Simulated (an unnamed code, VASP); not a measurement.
# NaScI4: results and run times by method

The system is a crystal of composition NaScI4. A relaxation of cell and atoms at the r²SCAN+rVV10 level (6 atoms, 4×6×4 k mesh) needed 2.5 min in the unnamed code, on 2 threads of an AMD EPYC 7R13 (Zen 3).

Starting cell: 6 atoms, space group P2/m, edges of 6.923, 4.238 and 7.477 Å, angles of 90°, 93.2° and 90°, 36.50 Å³ per atom. Relaxation of cell and atoms, computed with the unnamed code. Further output: fields on a grid. Settings: plane waves to 500 eV with PAW; a 4×6×4 k mesh; no spin polarisation. r²SCAN+rVV10 took 2.5 min on 2 threads of an AMD EPYC 7R13 (Zen 3). Result: relaxed volume 36.60 Å³/atom, gap 1.98 eV.

Starting cell: 6 atoms, edges of 7.490, 4.428 and 7.490 Å, angles of 90°, 103.9° and 90°, 40.19 Å³ per atom. Relaxation of cell and atoms, computed with VASP 6.6.1. Settings: plane waves to 500 eV with PAW (I, Na_pv, Sc_sv); a 4×6×4 k mesh; no spin polarisation; PBEsol. Result: relaxed volume 37.89 Å³/atom, gap 1.45 eV.

The r²SCAN+rVV10 run was launched with `dft run input.yaml --threads 2 --pin off --max-ram 20275MiB --backend cpu --events-out ev --progress --plain --runs-dir out`.

Each time is the wall time of a single run on a shared host, where other jobs can slow it. The unnamed code was a development build of December 2026, and later builds may differ in speed. Gaps are read on the k mesh, which can miss the band edges. Results belong to these settings; their convergence is not shown here.
